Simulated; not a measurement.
# The cost of calculations on NbGa2Al4

The system is a crystal of composition NbGa2Al4. A run at the r²SCAN level (7 atoms, 8×8×12 k mesh) took 36 s, on 1 thread of an Intel Xeon 6975P-C (Granite Rapids).

Cell: 7 atoms, space group Cmmm, edges of 8.938, 8.938 and 2.868 Å, angles of 90°, 90° and 149.7°, 16.50 Å³ per atom. Single points with forces and stress, run with an electronic-structure code. Settings: an 8×8×12 k mesh; no spin polarisation. Each one ran with 1 thread of an Intel Xeon 6975P-C (Granite Rapids).
- PBE (plane waves to 420 eV with PAW; also bands on a path, DOS, Bader charges, populations and fields on a grid): 94 s; no gap, pressure 0.0 GPa, largest force 0.003 eV/Å
- r²SCAN (plane waves to 500 eV with PAW): 36 s; no gap, pressure −3.1 GPa, largest force 0.041 eV/Å

No cost ratio is given, since the runs differ in settings.

The r²SCAN run was launched with `dft run input.yaml --threads 1 --pin off --max-ram 2560MiB --backend cpu --events-out ev --progress --plain --runs-dir out`.

Each time is the wall time of a single run on a shared host, where other jobs can slow it. The program was a development build of December 2026, and later builds may differ in speed. Results belong to these settings; their convergence is not shown here.
